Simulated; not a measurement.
# BNHOF: results and run times by method

BNHOF (SMILES [NH-][O+]=BF) has 5 atoms, and is taken here as neutral and with spin multiplicity 1. A run at the r²SCAN-D4/def2-SVP level (61 basis functions) took 0.83 s, on 2 threads of an Arm Neoverse V1. Every run below took under ten seconds.

Neighbour distances: N–O 1.30 Å, B–F 1.31 Å, B–O 1.23 Å, N–H 1.02 Å. Single points, run with an electronic-structure code. Each run used 2 threads of an Arm Neoverse V1.
- r²SCAN-D4 (def2-SVP, 61 functions; no search from other starts): 0.83 s; energy −254.84239 hartree
- HF (STO-3G, 21 functions): 0.08 s; energy −250.43229 hartree

No cost ratio is given, since the runs differ in settings.

The r²SCAN-D4/def2-SVP run was launched with `dft run input.yaml --threads 2 --pin off --max-ram 4350MiB --events-out events.jsonl --progress --plain --runs-dir runs`.

Each time is the wall time of a single run on a shared host, where other jobs can slow it. The times of the program are those of a development build of December 2026. Unless noted, its times include a search for a lower state from other starts. Results belong to these settings; their convergence is not shown here.
